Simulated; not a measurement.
The cost of calculations on TaGa3

The system is a crystal of composition TaGa3. A relaxation of cell and atoms at the r²SCAN level (4 atoms, 12×12×12 k mesh) needed 92 s, on 1 thread of an Arm Neoverse V2. Every run below took under five minutes.

Starting cell: 4 atoms, space group Fm-3m, edges of 4.550 Å, angles of 60°, 16.65 Å³ per atom. Relaxations of cell and atoms, run with an electronic-structure code. Settings: no spin polarisation.

Method  Basis        k mesh    Relaxed volume (Å³/atom)  Gap (eV)  Wall time  Hardware
PBE     PAW, 420 eV  6×6×6     17.65                     none      11 s       1 thread, Arm Neoverse V1
r²SCAN  PAW, 500 eV  12×12×12  16.85                     none      92 s       1 thread, Arm Neoverse V2

No ratio is drawn from the two times, since the runs differ in hardware and settings.

The r²SCAN run was launched with:
    dft run input.yaml --threads 1 --pin off --max-ram 2560MiB --backend cpu --events-out ev --progress --plain --runs-dir out

Each time is the wall time of a single run on a shared host, where other jobs can slow it. The times of the program are those of a development build of December 2026. Results belong to these settings; their convergence is not shown here.
